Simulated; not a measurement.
How long does r²SCAN take for Mg2Cd3S2?

The system is a crystal of composition Mg2Cd3S2. A run at the r²SCAN level (7 atoms, 12×12×4 k mesh) needed 57 s, on 1 thread of an Intel Xeon 6975P-C (Granite Rapids). Every run below took under a minute.

Cell: 7 atoms, space group P3m1, edges of 3.649, 3.649 and 13.153 Å, angles of 90°, 90° and 120°, 21.67 Å³ per atom. Single points with forces and stress, computed with an electronic-structure code. Settings: no spin polarisation. Hardware for each run: 1 thread of an Intel Xeon 6975P-C (Granite Rapids).

Method  Basis        k mesh   Gap (eV)  Pressure (GPa)  Largest force (eV/Å)  Wall time
PBE     PAW, 420 eV  6×6×2    none      0.1             0.070                 5.5 s
r²SCAN  PAW, 500 eV  12×12×4  none      −1.4            0.093                 57 s

No ratio is drawn from the two times, since the runs differ in settings.

The r²SCAN run was launched with:
    dft run input.yaml --threads 1 --pin off --max-ram 2560MiB --backend cpu --events-out ev --progress --plain --runs-dir out

Each time is the wall time of a single run on a shared host, where other jobs can slow it. The program was a development build of December 2026, and later builds may differ in speed. The results hold for the settings shown, and need not be converged.
